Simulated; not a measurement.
# What r²SCAN and CCSD(T) cost for Si3H6Br2

Si3H6Br2 (SMILES Br[SiH2][SiH2][SiH2]Br) has 11 atoms, and is taken here as neutral and with spin multiplicity 1. A run at the CCSD(T)/def2-SVP level (148 basis functions) took 87 s, on 2 threads of an Intel Xeon at 2.5 GHz (Skylake/Cascade Lake).

Neighbour distances: Si–Br 2.25 to 2.26 Å, Si–Si 2.35 Å, Si–H 1.49 Å. Single points, run with an electronic-structure code. Each one ran with 2 threads of an Intel Xeon at 2.5 GHz (Skylake/Cascade Lake).

| Method | Basis | Energy (hartree) | Correlation energy (hartree) | Wall time | Notes |
| --- | --- | --- | --- | --- | --- |
| MP2 | def2-TZVPP (306 functions) | −6016.17056 | −0.91694 | 43 s | 33 frozen orbitals |
| CCSD(T) | def2-SVP (148 functions) | −6015.14238 | −0.83150 | 87 s | 33 frozen orbitals |

No cost ratio is given, since the runs differ in settings.

Another geometry was used too. Neighbour distances: Si–Br 2.23 Å, Si–Si 2.32 Å, Si–H 1.46 to 1.47 Å. Single point, computed with an electronic-structure code. Settings: def2-SVP (148 functions); no search from other starts. r²SCAN-D4 took 6.3 s on 2 threads of an Intel Xeon at 2.5 GHz (Skylake/Cascade Lake). Result: energy −6019.48653 hartree, HOMO–LUMO gap 5.29 eV.

The CCSD(T)/def2-SVP run was launched with `dft run input.yaml --threads 2 --pin off --max-ram 5220MiB --events-out events.jsonl --progress --plain --runs-dir runs`.

Each time is the wall time of a single run on a host shared with other jobs, which makes it rough. The times of the program are those of a development build of December 2026. Unless noted, its times include a search for a lower state from other starts. The results hold for the settings shown, and need not be converged.
